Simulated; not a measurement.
C24H14 at 5 levels of theory: results, times and hardware

C24H14 has 38 atoms, and is taken here with a charge of +2 and with spin multiplicity 1. A run at the B3LYP/def2-TZVP level (828 basis functions) needed 67 s, on 8 threads of an Arm Neoverse V1. Every run below took under ten minutes.

Neighbour distances: C–C 1.38 to 1.47 Å, C–H 1.09 Å. Single points, computed with an electronic-structure code. Settings: def2-TZVP (828 functions). Each run used 8 threads of an Arm Neoverse V1.

Method   Energy (hartree)  Wall time
PBE      −921.56572        37 s
HF       −916.76506        8.5 min
B3LYP    −922.73777        67 s
PBE0     −921.63263        89 s
ωB97X-V  −922.45799        8.0 min

With matching settings and hardware, PBE0 took about 2.4 times as long as PBE.

The B3LYP run was launched with:
    dft run input.yaml --threads 8 --pin off --max-ram 20480MiB --backend cpu --events-out ev --progress --plain --runs-dir out

Times are wall-clock times, each measured once on a shared host, where other jobs can slow it. The times of the program are those of a development build of December 2026. Unless noted, its times include a search for a lower state from other starts. The results hold for the settings shown, and need not be converged.
